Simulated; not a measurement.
# CH7FSn: results and run times by method

CH7FSn has 10 atoms, and is taken here as neutral and with spin multiplicity 1. A run at the CCSD(T)/def2-TZVPP level (210 basis functions) took 1.7 min, on 4 threads of an Intel Xeon at 2.5 GHz. Every run below took under five minutes.

Neighbour distances: Sn–C 2.13 Å, Sn–H 1.71 to 1.73 Å, F–H 0.93 Å, C–H 1.09 Å. No bond of normal length joins CH6Sn and HF, which come within 1.69 Å. The geometry need not be a minimum. Single points, computed with an electronic-structure code. Settings: core potential. Each run used 4 threads of an Intel Xeon at 2.5 GHz.

| Method | Basis | Energy (hartree) | Correlation energy (hartree) | HOMO–LUMO gap (eV) | Wall time | Notes |
| --- | --- | --- | --- | --- | --- | --- |
| BLYP-D4 | def2-TZVPP (210 functions) | −356.40942 | – | – | 2.8 s |  |
| PBE-D4 | def2-TZVPP (210 functions) | −356.33369 | – | – | 2.4 s |  |
| B97M-V | def2-TZVPP (210 functions) | −356.46666 | – | – | 8.0 s |  |
| r²SCAN-D4 | def2-TZVPP (210 functions) | −356.50771 | – | – | 3.7 s |  |
| B3LYP-D4 | def2-TZVPP (210 functions) | −356.59209 | – | – | 3.3 s |  |
| PBE0-D4 | def2-TZVPP (210 functions) | −356.35669 | – | 8.76 | 3.5 s |  |
| ωB97M-V | def2-TZVPP (210 functions) | −356.37843 | – | – | 8.0 s |  |
| B2PLYP | def2-TZVPP (210 functions) | −356.18901 | – | – | 7.0 s | 6 frozen orbitals |
| MP2 | def2-QZVPP (406 functions) | −355.82736 | −1.05284 | – | 27 s | 6 frozen orbitals |
| RPA@PBE | def2-TZVPP (210 functions) | −355.98077 | −1.25742 | – | 6.0 s | 6 frozen orbitals |
| CCSD(T) | def2-TZVPP (210 functions) | −355.61961 | −0.85375 | – | 1.7 min | 6 frozen orbitals |

With matching settings and hardware, B2PLYP/def2-TZVPP took about 2.9 times as long as PBE-D4/def2-TZVPP, RPA@PBE/def2-TZVPP about 2.5 times and CCSD(T)/def2-TZVPP about 43 times. No ratio to PBE-D4/def2-TZVPP is drawn for MP2/def2-QZVPP, since the runs differ in settings.

The CCSD(T)/def2-TZVPP run was launched with `dft run in.yaml --threads 4 --pin off --events-out ev --progress --plain --max-ram 9574MiB`.

Times are wall-clock times, each measured once on a shared host, where other jobs can slow it. The times of the program are those of a development build of December 2026. Unless noted, its times include a search for a lower state from other starts. The results hold for the settings shown, and need not be converged.
